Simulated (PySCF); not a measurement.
# The cost of calculations on C4H8

C4H8 (SMILES C[C+]CC) has 12 atoms, and is taken here with a charge of +1 and with spin multiplicity 2. A run at the PBE0-D3(BJ)/def2-TZVP level (172 basis functions) finished in 11 s in PySCF, on 1 thread of an Arm Neoverse V1. Every run below took under a minute.

Neighbour distances: C–C 1.40 to 1.52 Å, C–H 1.10 to 1.14 Å. Single points, computed with PySCF 2.14.0 (with in-house routines). Settings: def2-TZVP (172 functions); unrestricted; density fitting. Hardware for each run: 1 thread of an Arm Neoverse V1.

| Method | Energy (hartree) | Wall time |
| --- | --- | --- |
| BP86-D3(BJ) | −156.90748 | 13 s |
| HF | −155.83171 | 4.6 s |
| PBE0-D3(BJ) | −156.70853 | 11 s |

At the same numerical settings on the same kind of machine, PBE0-D3(BJ) took about 0.79 times as long as BP86-D3(BJ). A ratio under one can come from fewer iterations or a quieter host.

Times are wall-clock times, each measured once on a host shared with other jobs, which makes it rough. The results hold for the settings shown, and need not be converged.
